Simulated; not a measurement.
# How long does CCSD(T) take for SiH3SOCl?

SiH3SOCl (SMILES O[SiH](S)Cl) has 7 atoms, and is taken here as neutral and with spin multiplicity 1. A run at the CCSD(T)/def2-TZVPP level (199 basis functions) finished in 72 s, on 2 threads of an Arm Neoverse V1. Every run below took under five minutes.

Neighbour distances include: Si–Cl 2.05 Å, Si–S 2.13 Å, Si–O 1.63 Å, S–H 1.34 Å. Single points, computed with an electronic-structure code. Each one ran with 2 threads of an Arm Neoverse V1.

| Method | Basis | Energy (hartree) | Correlation energy (hartree) | HOMO–LUMO gap (eV) | Dipole (D) | Wall time | Notes |
| --- | --- | --- | --- | --- | --- | --- | --- |
| LDA | def2-TZVPP (199 functions) | −1220.55641 | – | 5.49 | – | 1.6 s |  |
| BLYP-D4 | def2-TZVPP (199 functions) | −1225.11152 | – | 5.48 | – | 2.7 s |  |
| B97M-V | def2-TZVPP (199 functions) | −1224.80604 | – | 6.17 | – | 12 s |  |
| r²SCAN-D4 | def2-TZVPP (199 functions) | −1225.00633 | – | 6.18 | 0.83 | 6.5 s | also forces |
| HSE06-D4 | def2-TZVPP (199 functions) | −1224.61092 | – | 6.96 | – | 4.2 s |  |
| LC-ωPBE | def2-TZVPP (199 functions) | −1224.74950 | – | 12.79 | – | 3.2 s |  |
| PBE0-D4 | def2-TZVPP (199 functions) | −1224.63621 | – | 7.74 | – | 4.2 s |  |
| PBE-QIDH | def2-TZVPP (199 functions) | −1224.37056 | – | – | – | 6.5 s | 16 frozen orbitals |
| MP2 | def2-QZVPP (357 functions) | −1223.61738 | −0.79185 | – | – | 19 s | 16 frozen orbitals |
| RPA@PBE | def2-TZVPP (199 functions) | −1223.92519 | −1.19007 | – | – | 5.5 s | 16 frozen orbitals |
| CCSD(T) | def2-TZVPP (199 functions) | −1223.58926 | −0.80078 | – | – | 72 s | 16 frozen orbitals |

At the same numerical settings on the same kind of machine, PBE-QIDH/def2-TZVPP took about 4.1 times as long as LDA/def2-TZVPP, RPA@PBE/def2-TZVPP about 3.4 times and CCSD(T)/def2-TZVPP about 45 times. No ratio to LDA/def2-TZVPP is drawn for r²SCAN-D4/def2-TZVPP or MP2/def2-QZVPP, since the runs differ in settings.

The CCSD(T)/def2-TZVPP run was launched with `dft run in.yaml --threads 2 --pin off --events-out ev --progress --plain --max-ram 4352MiB`.

Times are wall-clock times, each measured once on a shared host, where other jobs can slow it. The program was a development build of December 2026, and later builds may differ in speed. Unless noted, its times include a search for a lower state from other starts. Results belong to these settings; their convergence is not shown here.
